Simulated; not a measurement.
How long does r²SCAN take for LaCuO2?

The system is a crystal of composition LaCuO2. A run at the r²SCAN level (8 atoms, 8×8×8 k mesh) finished in 28 s, on 2 threads of an Arm Neoverse V2. Every run below took under five minutes.

Cell: 8 atoms, space group I4_1/amd, edges of 6.953 Å, angles of 141.8°, 141.8° and 55.1°, 15.92 Å³ per atom. Single points with forces, stress and bands on a path, run with an electronic-structure code. Settings: an 8×8×8 k mesh; no spin polarisation. Each one ran with 2 threads of an Arm Neoverse V2.

Method  Basis        Gap (eV)  Pressure (GPa)  Largest force (eV/Å)  Wall time
PBE     PAW, 420 eV  none      1.9             0.023                 15 s
r²SCAN  PAW, 500 eV  0.10      0.0             0.004                 28 s

No cost ratio is given, since the runs differ in settings.

Starting cell: 8 atoms, space group I4_1/amd, edges of 5.616 Å, angles of 126.9°, 126.9° and 78.5°, 13.72 Å³ per atom. Relaxation of cell and atoms, computed with an electronic-structure code. Settings: plane waves to 500 eV with PAW; a 6×6×6 k mesh; no spin polarisation. r²SCAN+rVV10 took 61 s on 4 threads of an Arm Neoverse V1. Result: relaxed volume 13.87 Å³/atom, gap 1.21 eV.

The r²SCAN run was launched with:
    dft run input.yaml --threads 2 --pin off --max-ram 3686MiB --backend cpu --events-out ev --progress --plain --runs-dir out

Times are wall-clock times, each measured once on a shared host, where other jobs can slow it. The times of the program are those of a development build of December 2026. Gaps are read on the k mesh, which can miss the band edges. Results belong to these settings; their convergence is not shown here.
